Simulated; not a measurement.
Y3ScO6: results and run times by method

The system is a crystal of composition Y3ScO6. A run at the HSE06 level (10 atoms, 4×4×4 k mesh) finished in 5.0 min, on 4 threads of an Arm Neoverse V1.

Cell: 10 atoms, space group Amm2, edges of 6.060, 3.649 and 6.060 Å, angles of 90°, 86.8° and 90°, 13.38 Å³ per atom. Single points with forces, stress and bands on a path, computed with an electronic-structure code. Settings: no spin polarisation. Each one ran with 4 threads of an Arm Neoverse V1.

Method  Basis        k mesh  Gap (eV)  Pressure (GPa)  Largest force (eV/Å)  Wall time
PBE     PAW, 420 eV  4×8×4   3.98      2.5             0.044                 20 s
r²SCAN  PAW, 500 eV  4×8×4   4.44      0.0             0.002                 21 s
HSE06   PAW, 420 eV  4×4×4   5.52      −1.0            0.083                 5.0 min
PBE0    PAW, 420 eV  4×4×4   6.27      −1.0            0.079                 5.0 min

No ratio to PBE is drawn for r²SCAN, HSE06 or PBE0, since the runs differ in settings.

Starting cell: 10 atoms, space group Amm2, edges of 6.101, 3.660 and 6.101 Å, angles of 90°, 86.8° and 90°, 13.60 Å³ per atom. Relaxation of cell and atoms, run with an electronic-structure code. Further output: fields on a grid. Settings: plane waves to 500 eV with PAW; a 4×6×4 k mesh; no spin polarisation. r²SCAN took 2.2 min on 4 threads of an Arm Neoverse V1. Result: relaxed volume 13.38 Å³/atom, gap 4.44 eV.

The HSE06 run was launched with:
    dft run input.yaml --threads 4 --pin off --max-ram 6451MiB --backend cpu --events-out ev --progress --plain --runs-dir out

Each time is the wall time of a single run on a host shared with other jobs, which makes it rough. The times of the program are those of a development build of December 2026. Gaps are read on the k mesh, which can miss the band edges. Results belong to these settings; their convergence is not shown here.
